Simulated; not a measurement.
# Mg8AgAl16O32: results and run times by method

The system is a supercell of composition Mg8AgAl16O32. A run at the HSE06 level (57 atoms, 1×1×1 shifted k mesh) took 33 s, on one NVIDIA GB300 GPU and 8 threads of an Arm Neoverse V2. Every run below took under a minute.

Cell: 57 atoms, edges of 8.106 Å, angles of 90°, 9.34 Å³ per atom. Single points with forces, populations and analysis of states, computed with an electronic-structure code. Settings: a 1×1×1 shifted k mesh; spin-polarised; symmetry off. Each run used one NVIDIA GB300 GPU and 8 threads of an Arm Neoverse V2.

| Method | Basis | Gap (eV) | Largest force (eV/Å) | Net moment (μB) | Wall time |
| --- | --- | --- | --- | --- | --- |
| r²SCAN | PAW, 500 eV | 0.81 | 0.139 | 1.00 | 8.6 s |
| HSE06 | PAW, 420 eV | 1.45 | 0.175 | 1.00 | 33 s |

No cost ratio is given, since the runs differ in settings.

The HSE06 run was launched with `dft run in.yaml --threads 8 --pin off --max-ram 118750MiB --runs-dir r --events-out ev --progress --plain --backend cuda --devices 0,`.

Each time is the wall time of a single run on a host shared with other jobs, which makes it rough. Other jobs may have used the GPU too. The times of the program are those of a development build of December 2026. With spin, its times can include a search for a lower state. Gaps lie between the cell's highest filled and lowest empty level on the k mesh. The 1×1×1 mesh is coarse, and a denser one would cost more. The results hold for the settings shown, and need not be converged.
